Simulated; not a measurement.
# What PBE and MP2 cost for Si8H14

Si8H14 has 22 atoms, and is taken here as neutral and with spin multiplicity 3, which need not be its ground state. A run at the MP2/def2-SVP level (214 basis functions) took 7.0 s, on 4 threads of an Intel Xeon Platinum 8581C (Emerald Rapids), building on an earlier run. Every run below took under a minute.

Neighbour distances: Si–Si 2.32 to 2.36 Å, Si–H 1.50 Å. Single points, run with an electronic-structure code. Settings: unrestricted; no search from other starts. Each run used 4 threads of an Intel Xeon Platinum 8581C (Emerald Rapids).

| Method | Basis | Energy (hartree) | Correlation energy (hartree) | Wall time | Notes |
| --- | --- | --- | --- | --- | --- |
| PBE-D4 | def2-TZVP (380 functions) | −2323.19496 | – | 10 s | started from an earlier run |
| B97M-V | def2-TZVP (380 functions) | −2323.79416 | – | 41 s | started from an earlier run |
| r²SCAN-D4 | def2-TZVP (380 functions) | −2324.17341 | – | 20 s | started from an earlier run |
| HF | STO-3G (86 functions) | −2293.00929 | – | 0.85 s |  |
| PBE0-D4 | def2-TZVP (380 functions) | −2323.43048 | – | 25 s | started from an earlier run |
| MP2 | def2-SVP (214 functions) | −2319.58686 | −0.75626 | 7.0 s | 40 frozen orbitals; started from an earlier run |

No ratio to PBE-D4/def2-TZVP is drawn for the higher levels, because of different settings or a start from an earlier run.

The MP2/def2-SVP run was launched with `dft run in.yaml --threads 4 --pin off --events-out ev --progress --plain --max-ram 6963MiB`.

Times are wall-clock times, each measured once on a host shared with other jobs, which makes it rough. The program was a development build of December 2026, and later builds may differ in speed. Results belong to these settings; their convergence is not shown here.
